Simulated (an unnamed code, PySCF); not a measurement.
# The cost of calculations on C3H3F3O

C3H3F3O (SMILES FC(F)C1(F)CO1) has 10 atoms, and is taken here as neutral and with spin multiplicity 1.

Neighbour distances: C–F 1.34 to 1.35 Å, C–O 1.37 to 1.41 Å, C–C 1.46 to 1.52 Å, C–H 1.08 to 1.10 Å. Single points, computed with the unnamed code. Each one ran with 2 threads of an Arm Neoverse V2.

| Method | Basis | Energy (hartree) | Wall time | Notes |
| --- | --- | --- | --- | --- |
| r²SCAN-D4 | def2-SVP (113 functions) | −490.21897 | 2.1 s | no search from other starts |
| HF | STO-3G (38 functions) | −481.86771 | 0.16 s |  |

No ratio is drawn from the two times, since the runs differ in settings.

Another geometry was used too. Neighbour distances: C–F 1.34 to 1.35 Å, C–O 1.37 to 1.43 Å, C–C 1.45 to 1.51 Å, C–H 1.10 Å. TDDFT calculation with polarisability, run with PySCF 2.14.0 (with in-house routines). Settings: def2-SVPD (176 functions); density fitting; continuum solvent, benzene; B3LYP (6 singlets). Result: lowest singlet excitation 8.25 eV, HOMO–LUMO gap 9.35 eV.

The r²SCAN-D4/def2-SVP run was launched with `dft run input.yaml --threads 2 --pin off --max-ram 4350MiB --events-out events.jsonl --progress --plain --runs-dir runs`.

Each time is the wall time of a single run on a shared host, where other jobs can slow it. The unnamed code was a development build of December 2026, and later builds may differ in speed. Unless noted, its times include a search for a lower state from other starts. Results belong to these settings; their convergence is not shown here.
